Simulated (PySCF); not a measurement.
# How long does B3LYP take for C2H8F3GeNSi?

C2H8F3GeNSi (SMILES FC(F)(F)C[N]([SiH3])[GeH3]) has 16 atoms, and is taken here as neutral and with spin multiplicity 1. An NMR calculation at the B3LYP/pcSseg-1 level (207 basis functions) took 38 s in PySCF, on 1 thread of an Arm Neoverse V2.

Neighbour distances include: Ge–N 1.86 Å, Si–N 1.75 Å, C–F 1.33 to 1.34 Å, C–N 1.44 Å. NMR calculations, computed with PySCF 2.14.0 (with in-house routines). Settings: pcSseg-1 (207 functions); density fitting. Each run used 1 thread of an Arm Neoverse V2.
- B3LYP: 38 s; mean C shielding 82.3 ppm, mean H shielding 27.06 ppm, HOMO–LUMO gap 6.99 eV
- PBE0 (also field gradients and fields on a grid): 49 s; mean C shielding 89.4 ppm, mean H shielding 26.90 ppm, HOMO–LUMO gap 7.40 eV

No cost ratio is given, since the runs differ in settings.

Each time is the wall time of a single run on a host shared with other jobs, which makes it rough. The results hold for the settings shown, and need not be converged.
